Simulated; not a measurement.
# How long does HSE06 take for In15SnO24?

The system is a supercell of composition In15SnO24. A run at the HSE06 level (40 atoms, 2×2×2 k mesh) needed 99 s, on 8 threads of an AMD EPYC 9R45 (Zen 5). Every run below took under five minutes.

Cell: 40 atoms, edges of 8.762 Å, angles of 109.5°, 12.94 Å³ per atom. Single points with analysis of states, computed with an electronic-structure code. Settings: plane waves to 420 eV with PAW; no spin polarisation. Each run used 8 threads of an AMD EPYC 9R45 (Zen 5).
- PBE (3×3×3 mesh): 9.9 s; no gap
- HSE06 (2×2×2 mesh): 99 s; no gap

No cost ratio is given, since the runs differ in settings.

The HSE06 run was launched with `dft run input.yaml --threads 8 --pin off --max-ram 49152MiB --backend cpu --events-out ev --progress --plain --runs-dir out`.

Each time is the wall time of a single run on a host shared with other jobs, which makes it rough. The times of the program are those of a development build of December 2026. Results belong to these settings; their convergence is not shown here.
